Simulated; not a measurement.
# Si2Se2: results and run times by method

Si2Se2 has 4 atoms, and is taken here with a charge of −1 and with spin multiplicity 2. A run at the PBE0-D4/def2-TZVPD level (200 basis functions) took 22 s, on 4 threads of an Arm Neoverse V1. Every run below took under a minute.

Neighbour distances: Si–Se 2.32 Å. Single points, run with an electronic-structure code. Settings: def2-TZVPD (200 functions); unrestricted; no search from other starts. Each one ran with 4 threads of an Arm Neoverse V1.

| Method | Energy (hartree) | Wall time | Notes |
| --- | --- | --- | --- |
| PBE-D4 | −5381.22968 | 6.0 s | started from an earlier run |
| r²SCAN-D4 | −5382.15143 | 15 s | started from an earlier run |
| PBE0-D4 | −5381.42307 | 22 s |  |

No ratio to PBE-D4 is drawn for r²SCAN-D4 or PBE0-D4, because of different settings or a start from an earlier run. The highest filled level lies above zero in at least one run, where the extra charge is then held only by the finite basis.

The PBE0-D4 run was launched with `dft run in.yaml --threads 4 --pin off --events-out ev --progress --plain --max-ram 4787MiB`.

Each time is the wall time of a single run on a shared host, where other jobs can slow it. The times of the program are those of a development build of December 2026. The results hold for the settings shown, and need not be converged.
